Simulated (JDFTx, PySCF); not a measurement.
# How long does G₀W₀@PBE0 take for BrCl?

The system is BrCl in a periodic box. A run at the G₀W₀@PBE0 level (2 atoms, 1×1×1 k mesh) took 3.3 s in PySCF, on 2 threads of an Arm Neoverse V2, building on an earlier run.

Cell: 2 atoms, edges of 9.000, 9.000 and 12.000 Å, angles of 90°. Single points, computed with PySCF 2.14.0. Settings: Gaussian basis def2-svp (all-electron); a 1×1×1 k mesh; no spin polarisation; integrals read from an earlier run. Hardware for each run: 2 threads of an Arm Neoverse V2.
- RPA@PBE (14 frozen bands; time includes a second solve with a finite-size correction): 5.1 s; correlation energy −7.245 eV/atom
- G₀W₀@PBE0 (14 frozen bands): 3.3 s; gap 10.60 eV

No cost ratio is given, because of a start from an earlier run. The 10.60 eV of G₀W₀@PBE0 is a quasiparticle gap; its starting point has 5.16 eV.

Cell: 2 atoms, edges of 9.000, 9.000 and 12.000 Å, angles of 90°. Its atoms' positions may differ from those above. Single point with forces, computed with JDFTx 1.7.0 (patched build). Settings: plane waves to 789 eV with PseudoDojo-SR-PBE-0.5-standard with smoothed tails; a 1×1×1 k mesh; no spin polarisation. PBE result: gap 2.58 eV, largest force 0.350 eV/Å.

The G₀W₀@PBE0 run was launched with `OMP_NUM_THREADS=2 python -u run.py > log`.

Each time is the wall time of a single run on a host shared with other jobs, which makes it rough. Gaps lie between the cell's highest filled and lowest empty level on the k mesh. Results belong to these settings; their convergence is not shown here.
